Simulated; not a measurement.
# The cost of calculations on Si3H4BrF

Si3H4BrF has 9 atoms, and is taken here as neutral and with spin multiplicity 1. A run at the r²SCAN-D4/def2-SVP level (120 basis functions) needed 2.5 s, on 2 threads of an Intel Xeon Platinum 8375C (Ice Lake). Every run below took under ten seconds.

Neighbour distances: Si–Br 2.27 Å, Si–Si 2.29 Å, Si–F 1.65 Å, Si–H 1.47 to 1.48 Å. No bond of normal length joins SiHBr and Si2H3F, which come within 2.80 Å. Single points, run with an electronic-structure code. Each one ran with 2 threads of an Intel Xeon Platinum 8375C (Ice Lake).

| Method | Basis | Energy (hartree) | HOMO–LUMO gap (eV) | Wall time | Notes |
| --- | --- | --- | --- | --- | --- |
| r²SCAN-D4 | def2-SVP (120 functions) | −3544.04248 | 1.57 | 2.5 s | no search from other starts |
| HF | STO-3G (54 functions) | −3501.77825 | – | 0.53 s |  |

No ratio is drawn from the two times, since the runs differ in settings.

The r²SCAN-D4/def2-SVP run was launched with `dft run input.yaml --threads 2 --pin off --max-ram 4350MiB --events-out events.jsonl --progress --plain --runs-dir runs`.

Times are wall-clock times, each measured once on a host shared with other jobs, which makes it rough. The program was a development build of December 2026, and later builds may differ in speed. Unless noted, its times include a search for a lower state from other starts. Results belong to these settings; their convergence is not shown here.
